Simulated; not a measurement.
# Si2PH2F at 3 levels of theory: results, times and hardware

Si2PH2F (SMILES F[SiH2]P=[Si]) has 6 atoms, and is taken here as neutral and with spin multiplicity 1. A run at the CCSD(T)/def2-TZVP level (154 basis functions) needed 32 s, on 1 thread of an Intel Xeon at 2.7 GHz.

Neighbour distances: Si–P 2.08 to 2.22 Å, Si–F 1.67 Å, Si–H 1.49 Å. Single points, computed with an electronic-structure code. Hardware for each run: 1 thread of an Intel Xeon at 2.7 GHz.

| Method | Basis | Energy (hartree) | Correlation energy (hartree) | HOMO–LUMO gap (eV) | Dipole (D) | Wall time | Notes |
| --- | --- | --- | --- | --- | --- | --- | --- |
| PBE0 | def2-TZVPD (187 functions) | −1021.01532 | – | 4.31 | 0.17 | 11 s | also forces |
| CCSD(T) | def2-TZVP (154 functions) | −1019.97261 | −0.66735 | – | – | 32 s | 16 frozen orbitals |

No cost ratio is given, since the runs differ in settings.

Another geometry was used too. Neighbour distances: Si–P 2.11 to 2.21 Å, Si–F 1.61 Å, Si–H 1.46 Å. Single point, run with an electronic-structure code. Settings: def2-SVP (78 functions); no search from other starts. r²SCAN-D4 took 1.8 s on 1 thread of an Intel Xeon at 2.7 GHz. Result: energy −1020.90489 hartree, HOMO–LUMO gap 2.36 eV.

The CCSD(T)/def2-TZVP run was launched with `dft run input.yaml --threads 1 --pin off --max-ram 2610MiB --events-out events.jsonl --progress --plain --runs-dir runs`.

Each time is the wall time of a single run on a shared host, where other jobs can slow it. The times of the program are those of a development build of December 2026. Unless noted, its times include a search for a lower state from other starts. The results hold for the settings shown, and need not be converged.
